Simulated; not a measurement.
# Ga12P13: results and run times by method

The system is a supercell of composition Ga12P13 with a charge of +1 per cell. A run at the HSE06 level (25 atoms, 1×1×1 shifted k mesh) took 7.6 s, on one NVIDIA H100 GPU and 4 threads of an AMD EPYC 7R13 (Zen 3).

Cell: 25 atoms, edges of 7.691, 7.691 and 11.537 Å, angles of 60°, 19.30 Å³ per atom. Single points with forces, populations and analysis of states, run with an electronic-structure code. Settings: a 1×1×1 shifted k mesh; no spin polarisation; symmetry off.

| Method | Basis | Gap (eV) | Largest force (eV/Å) | Wall time | Hardware |
| --- | --- | --- | --- | --- | --- |
| r²SCAN | PAW, 500 eV | 1.51 | 0.278 | 15 s | 4 threads, AMD EPYC 7R13 (Zen 3) |
| HSE06 | PAW, 420 eV | – | 0.223 | 7.6 s | 1 × NVIDIA H100 + 4 threads, AMD EPYC 7R13 (Zen 3) |

No cost ratio is given, since the runs differ in hardware and settings. At one k point in this cell, the results of HSE06 may be off.

The HSE06 run was launched with `dft run in.yaml --threads 4 --pin off --max-ram 42750MiB --runs-dir r --events-out ev --progress --plain --backend cuda --devices 0, --max-vram 37GiB`.

Each time is the wall time of a single run on a shared host, where other jobs can slow it. Other jobs may have used the GPU too. The program was a development build of December 2026, and later builds may differ in speed. Gaps lie between the cell's highest filled and lowest empty level on the k mesh. The 1×1×1 mesh is coarse, and a denser one would cost more. The results hold for the settings shown, and need not be converged.
